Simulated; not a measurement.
# Timings for C4H12Ge: PBE, CCSD(T) and more

C4H12Ge has 17 atoms, and is taken here with a charge of +1 and with spin multiplicity 2. A run at the CCSD(T)/def2-TZVPP level (340 basis functions) finished in 1.8 min, on one NVIDIA H100 GPU and 2 threads of an AMD EPYC 7R13 (Zen 3). Every run below took under five minutes.

Neighbour distances: Ge–C 1.96 Å, C–H 1.09 Å. Single points, computed with an electronic-structure code. Settings: unrestricted.

| Method | Basis | Energy (hartree) | Correlation energy (hartree) | Wall time | Hardware | Notes |
| --- | --- | --- | --- | --- | --- | --- |
| PBE-D4 | def2-TZVPP (340 functions) | −2235.84761 | – | 21 s | 1 × NVIDIA H100 + 2 threads, AMD EPYC 7R13 (Zen 3) |  |
| r²SCAN-D4 | def2-TZVPP (340 functions) | −2236.27920 | – | 17 s | 1 × NVIDIA H100 + 2 threads, AMD EPYC 7R13 (Zen 3) |  |
| HF | cc-pVDZ (143 functions) | −2233.47639 | – | 21 s | 2 threads, AMD EPYC 7R13 (Zen 3) | density fitting |
| B3LYP-D4 | def2-TZVPP (340 functions) | −2236.45933 | – | 30 s | 1 × NVIDIA H100 + 2 threads, AMD EPYC 7R13 (Zen 3) |  |
| PBE0-D4 | def2-TZVPP (340 functions) | −2235.92575 | – | 21 s | 1 × NVIDIA H100 + 2 threads, AMD EPYC 7R13 (Zen 3) |  |
| ωB97M-V | def2-TZVPP (340 functions) | −2236.14607 | – | 35 s | 1 × NVIDIA H100 + 2 threads, AMD EPYC 7R13 (Zen 3) |  |
| B2PLYP | def2-TZVPP (340 functions) | −2235.84462 | – | 47 s | 1 × NVIDIA H100 + 2 threads, AMD EPYC 7R13 (Zen 3) | 13 frozen orbitals |
| MP2 | def2-QZVPP (677 functions) | −2234.87498 | −1.25525 | 33 s | 1 × NVIDIA H100 + 2 threads, AMD EPYC 7R13 (Zen 3) | 13 frozen orbitals |
| CCSD(T) | def2-TZVPP (340 functions) | −2234.61922 | −1.04916 | 1.8 min | 1 × NVIDIA H100 + 2 threads, AMD EPYC 7R13 (Zen 3) | 13 frozen orbitals |

No ratio to PBE-D4/def2-TZVPP is drawn for the higher levels, because of different settings or searches for a lower state. A busy host probably lengthened the run of B3LYP-D4/def2-TZVPP.

The CCSD(T)/def2-TZVPP run was launched with `dft run in.yaml --threads 2 --pin off --events-out ev --progress --plain --max-ram 22528MiB --backend cuda --devices 0, --max-vram 18GiB`.

Each time is the wall time of a single run on a host shared with other jobs, which makes it rough. Other jobs may have used the GPU too. The program was a development build of December 2026, and later builds may differ in speed. Unless noted, its times include a search for a lower state from other starts. Results belong to these settings; their convergence is not shown here.
